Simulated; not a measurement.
# How long does CCSD(T) take for GaO3?

GaO3 has 4 atoms, and is taken here as neutral and with spin multiplicity 2. A run at the CCSD(T)/def2-TZVPP level (141 basis functions) took 77 s, on 4 threads of an Arm Neoverse V2, building on an earlier run. Every run below took under five minutes.

Neighbour distances: Ga–O 2.09 Å, O–O 1.35 to 1.36 Å. Single points, computed with an electronic-structure code. Settings: unrestricted; no search from other starts; started from an earlier run. Each run used 4 threads of an Arm Neoverse V2.
- PBE-D4 (def2-TZVP, 141 functions; also forces): 1.8 s; energy −2149.97046 hartree, dipole 1.63 D
- r²SCAN-D4 (def2-TZVP, 141 functions): 4.1 s; energy −2150.34719 hartree
- BHLYP-D4 (def2-TZVP, 141 functions): 2.8 s; energy −2150.30410 hartree
- PBE0-D4 (def2-TZVP, 141 functions): 2.3 s; energy −2149.96914 hartree
- PBE-QIDH (def2-TZVP, 141 functions; 12 frozen orbitals): 4.0 s; energy −2149.57429 hartree
- CCSD(T) (def2-TZVPP, 141 functions; 12 frozen orbitals): 77 s; energy −2148.67989 hartree, correlation energy −0.94731 hartree

No ratio to PBE-D4/def2-TZVP is drawn for the higher levels, since the runs differ in settings.

The CCSD(T)/def2-TZVPP run was launched with `dft run in.yaml --threads 4 --pin off --events-out ev --progress --plain --max-ram 3916MiB`.

Times are wall-clock times, each measured once on a host shared with other jobs, which makes it rough. The times of the program are those of a development build of December 2026. Results belong to these settings; their convergence is not shown here.
